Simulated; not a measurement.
How long does CCSD(T) take for HfH2Cl4?

HfH2Cl4 has 7 atoms, and is taken here as neutral and with spin multiplicity 1. A run at the CCSD(T)/def2-TZVPP level (252 basis functions) finished in 2.4 min, on 8 threads of an Arm Neoverse V1. Every run below took under five minutes.

Neighbour distances: Hf–Cl 2.31 to 3.01 Å, Hf–H 1.84 Å, Cl–H 1.28 Å. The geometry need not be a minimum. Single points, run with an electronic-structure code. Settings: core potential. Hardware for each run: 8 threads of an Arm Neoverse V1.

Method     Basis                       Energy (hartree)  Correlation energy (hartree)  HOMO–LUMO gap (eV)  Wall time  Notes
LDA        def2-TZVPP (252 functions)  −1884.24000       –                             –                   1.0 s
PBE-D4     def2-TZVPP (252 functions)  −1889.59099       –                             –                   1.6 s
B97M-V     def2-TZVPP (252 functions)  −1889.86313       –                             –                   7.5 s
r²SCAN-D4  def2-TZVPP (252 functions)  −1890.22826       –                             –                   4.1 s
B3LYP-D4   def2-TZVPP (252 functions)  −1890.41243       –                             –                   2.5 s
PBE0-D4    def2-TZVPP (252 functions)  −1889.70724       –                             6.80                2.9 s
ωB97M-V    def2-TZVPP (252 functions)  −1890.14829       –                             –                   8.0 s
B2PLYP     def2-TZVPP (252 functions)  −1889.69773       –                             –                   4.2 s      20 frozen orbitals
MP2        def2-QZVPP (421 functions)  −1888.22352       −1.22237                      –                   9.0 s      20 frozen orbitals
RPA@PBE    def2-TZVPP (252 functions)  −1888.63322       −1.76138                      –                   3.9 s      20 frozen orbitals
CCSD(T)    def2-TZVPP (252 functions)  −1888.15635       −1.20714                      –                   2.4 min    20 frozen orbitals

With matching settings and hardware, B2PLYP/def2-TZVPP took about 2.7 times as long as PBE-D4/def2-TZVPP, RPA@PBE/def2-TZVPP about 2.5 times and CCSD(T)/def2-TZVPP about 93 times. No ratio to PBE-D4/def2-TZVPP is drawn for MP2/def2-QZVPP, since the runs differ in settings.

The CCSD(T)/def2-TZVPP run was launched with:
    dft run in.yaml --threads 8 --pin off --events-out ev --progress --plain --max-ram 19148MiB

Each time is the wall time of a single run on a shared host, where other jobs can slow it. The program was a development build of December 2026, and later builds may differ in speed. Unless noted, its times include a search for a lower state from other starts. The results hold for the settings shown, and need not be converged.
